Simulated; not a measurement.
AlN at 2 levels of theory: results, times and hardware

The system is a periodic cell of composition AlN. A run at the HSE06 level (96 atoms, 1×1×1 shifted k mesh) needed 30 s, on one NVIDIA GB300 GPU and 8 threads of an Arm Neoverse V2.

Cell: 96 atoms, space group P1, edges of 9.341, 10.787 and 9.967 Å, angles of 90°, 10.46 Å³ per atom. Single points with forces, populations and analysis of states, computed with an electronic-structure code. Settings: plane waves to 420 eV with PAW; a 1×1×1 shifted k mesh; no spin polarisation; symmetry off. Each run used one NVIDIA GB300 GPU and 8 threads of an Arm Neoverse V2.

Method  Gap (eV)  Largest force (eV/Å)  Wall time  Notes
PBEsol  4.15      9.380                 4.6 s      also stress
HSE06   5.53      9.597                 30 s

No ratio is drawn from the two times, since the runs differ in settings. The gap is 1.38 eV wider with HSE06 than with PBEsol. The forces show that the atoms are well away from equilibrium.

Each time is the wall time of a single run on a shared host, where other jobs can slow it. Other jobs may have used the GPU too. The program was a development build of December 2026, and later builds may differ in speed. Gaps are read on the k mesh, which can miss the band edges. Results belong to these settings; their convergence is not shown here.
